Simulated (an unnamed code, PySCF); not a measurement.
# C5H8: results and run times by method

C5H8 (SMILES CC1=CCC1) has 13 atoms, and is taken here as neutral and with spin multiplicity 1. A run at the CCSD(T)/def2-SVP level (110 basis functions) took 5.4 s in the unnamed code, on 2 threads of an Intel Xeon 6975P-C (Granite Rapids).

Neighbour distances: C–C 1.33 to 1.55 Å, C–H 1.07 to 1.09 Å. NMR calculations with field gradients, computed with PySCF 2.14.0 (with in-house routines). Settings: density fitting.

| Method | Basis | Mean C shielding (ppm) | Mean H shielding (ppm) | HOMO–LUMO gap (eV) | Notes |
| --- | --- | --- | --- | --- | --- |
| PW91 | def2-SVPD (164 functions) | 122.0 | 29.16 | 5.43 |  |
| HSE06 | pcSseg-1 (125 functions) | 111.3 | 29.06 | 6.85 |  |
| PBE0 | pcSseg-1 (125 functions) | 112.1 | 29.06 | 7.64 | also fields on a grid |

No ratio to PW91/def2-SVPD is drawn for HSE06/pcSseg-1 or PBE0/pcSseg-1, since the runs differ in hardware or settings.

Another geometry was used too. Neighbour distances: C–C 1.35 to 1.57 Å, C–H 1.09 to 1.10 Å. Single points, computed with the unnamed code. Each run used 2 threads of an Intel Xeon 6975P-C (Granite Rapids).

| Method | Basis | Energy (hartree) | Correlation energy (hartree) | Wall time | Notes |
| --- | --- | --- | --- | --- | --- |
| MP2 | def2-TZVPP (267 functions) | −194.84591 | −0.83360 | 6.3 s | 5 frozen orbitals |
| CCSD(T) | def2-SVP (110 functions) | −194.57009 | −0.76776 | 5.4 s | 5 frozen orbitals |

No cost ratio is given, since the runs differ in settings.

Neighbour distances: C–C 1.33 to 1.55 Å, C–H 1.07 to 1.09 Å. Single point, run with the unnamed code. Settings: def2-SVP (110 functions); no search from other starts. r²SCAN-D4 took 0.88 s on 2 threads of an Intel Xeon 6975P-C (Granite Rapids). Result: energy −195.02278 hartree, HOMO–LUMO gap 5.75 eV.

The CCSD(T)/def2-SVP run was launched with `dft run input.yaml --threads 2 --pin off --max-ram 5220MiB --events-out events.jsonl --progress --plain --runs-dir runs`.

Each time is the wall time of a single run on a host shared with other jobs, which makes it rough. The unnamed code was a development build of December 2026, and later builds may differ in speed. Unless noted, its times include a search for a lower state from other starts. Results belong to these settings; their convergence is not shown here.
